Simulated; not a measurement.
# The cost of calculations on Be5

Be5 has 5 atoms, and is taken here with a charge of −1 and with spin multiplicity 2. A run at the CCSD(T)/def2-TZVPPD level (110 basis functions) needed 19 s, on 4 threads of an Arm Neoverse V1, building on an earlier run. Every run below took under a minute.

Neighbour distances: Be–Be 2.01 to 2.26 Å. Single points, run with an electronic-structure code. Settings: unrestricted; no search from other starts. Hardware for each run: 4 threads of an Arm Neoverse V1.

| Method | Basis | Energy (hartree) | Correlation energy (hartree) | Wall time | Notes |
| --- | --- | --- | --- | --- | --- |
| PBE | def2-TZVPD (110 functions) | −73.46174 | – | 1.2 s | started from an earlier run |
| B97M-V | def2-TZVPD (110 functions) | −73.72353 | – | 13 s | started from an earlier run |
| r²SCAN | def2-TZVPD (110 functions) | −73.56351 | – | 5.5 s | started from an earlier run |
| HF | def2-TZVPD (110 functions) | −72.99431 | – | 0.90 s | started from an earlier run |
| B3LYP | 6-31G (45 functions) | −73.57862 | – | 1.1 s |  |
| HSE06 | def2-TZVPD (110 functions) | −73.47107 | – | 2.6 s | started from an earlier run |
| r²SCAN0 | def2-TZVPD (110 functions) | −73.55455 | – | 5.5 s | started from an earlier run |
| MP2 | def2-TZVPD (110 functions) | −73.36362 | −0.36931 | 0.90 s | no frozen orbitals; started from an earlier run |
| RPA@PBE | def2-TZVPD (110 functions) | −73.71231 | −0.74908 | 1.6 s | no frozen orbitals; started from an earlier run |
| CCSD(T) | def2-TZVPPD (110 functions) | −73.44510 | −0.45079 | 19 s | no frozen orbitals; started from an earlier run |

No ratio to PBE/def2-TZVPD is drawn for the higher levels, because of different settings or a start from an earlier run. The highest filled level lies above zero in at least one run, where the extra charge is then held only by the finite basis. ⟨S²⟩ of the unrestricted determinant reaches 1.75, against 0.75 for a pure spin state. The T1 diagnostic reaches 0.087, so coupled cluster is less dependable here than usual.

The CCSD(T)/def2-TZVPPD run was launched with `dft run in.yaml --threads 4 --pin off --events-out ev --progress --plain --max-ram 3916MiB`.

Times are wall-clock times, each measured once on a shared host, where other jobs can slow it. The program was a development build of December 2026, and later builds may differ in speed. Results belong to these settings; their convergence is not shown here.
